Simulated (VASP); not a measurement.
# What PBEsol and r²SCAN cost for SiC3

The system is a periodic cell of composition SiC3. A run at the r²SCAN level (32 atoms, 2×2×2 k mesh) needed 12 min in VASP, with 1 MPI rank on an Intel Xeon 6975P-C (Granite Rapids).

Cell: 32 atoms, space group P1, edges of 5.594, 5.594 and 8.182 Å, angles of 90°, 8.00 Å³ per atom. Single point with forces and stress, computed with VASP 6.6.1. Settings: plane waves to 520 eV with PAW (C, Si); a 2×2×2 k mesh; no spin polarisation. PBEsol took 4.4 min with 1 MPI rank on an Intel Xeon 6975P-C (Granite Rapids). Result: gap 1.07 eV, pressure 0.2 GPa, largest force 3.986 eV/Å.

The forces show that the atoms are well away from equilibrium.

Another cell: 32 atoms, space group P1, edges of 5.604, 5.604 and 8.197 Å, angles of 90°, 8.05 Å³ per atom. Single point with forces and stress, computed with VASP 6.6.1. Settings: plane waves to 520 eV with PAW (C, Si); a 2×2×2 k mesh; no spin polarisation. r²SCAN took 12 min with 1 MPI rank on an Intel Xeon 6975P-C (Granite Rapids). Result: gap 1.67 eV, pressure 0.2 GPa, largest force 3.332 eV/Å.

The forces show that the atoms are well away from equilibrium. The time of r²SCAN includes a first step with PBE, which took 4.1 min.

Each step of the r²SCAN run was launched with `mpirun -np 1 vasp_std > vasp.out`.

Times are wall-clock times, each measured once on a host shared with other jobs, which makes it rough. Gaps are read on the k mesh, which can miss the band edges. The results hold for the settings shown, and need not be converged.
